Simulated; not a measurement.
# CH3OSi2: results and run times by method

CH3OSi2 has 7 atoms, and is taken here with a charge of +1 and with spin multiplicity 1. A run at the CCSD(T)/def2-TZVPP level (188 basis functions) needed 52 s, on 2 threads of an Arm Neoverse V2. Every run below took under a minute.

Neighbour distances: Si–O 1.56 to 1.70 Å, Si–C 1.68 Å, Si–H 1.47 Å, C–H 1.09 Å. Single points, run with an electronic-structure code. Settings: def2-TZVPP (188 functions). Each one ran with 2 threads of an Arm Neoverse V2.
- PBE-D4: 3.0 s; energy −693.36314 hartree
- r²SCAN-D4: 7.0 s; energy −693.66788 hartree
- B3LYP-D4: 2.8 s; energy −693.83762 hartree
- PBE0-D4: 3.2 s; energy −693.40552 hartree, HOMO–LUMO gap 2.68 eV
- ωB97M-V: 11 s; energy −693.70542 hartree
- CCSD(T) (12 frozen orbitals): 52 s; energy −692.68680 hartree, correlation energy −0.64961 hartree

At the same numerical settings on the same kind of machine, r²SCAN-D4 took about 2.3 times as long as PBE-D4, ωB97M-V about 3.7 times and CCSD(T) about 17 times. The T1 diagnostic reaches 0.053, so coupled cluster is less dependable here than usual.

The CCSD(T) run was launched with `dft run in.yaml --threads 2 --pin off --events-out ev --progress --plain --max-ram 4352MiB`.

Each time is the wall time of a single run on a host shared with other jobs, which makes it rough. The program was a development build of December 2026, and later builds may differ in speed. Unless noted, its times include a search for a lower state from other starts. The results hold for the settings shown, and need not be converged.
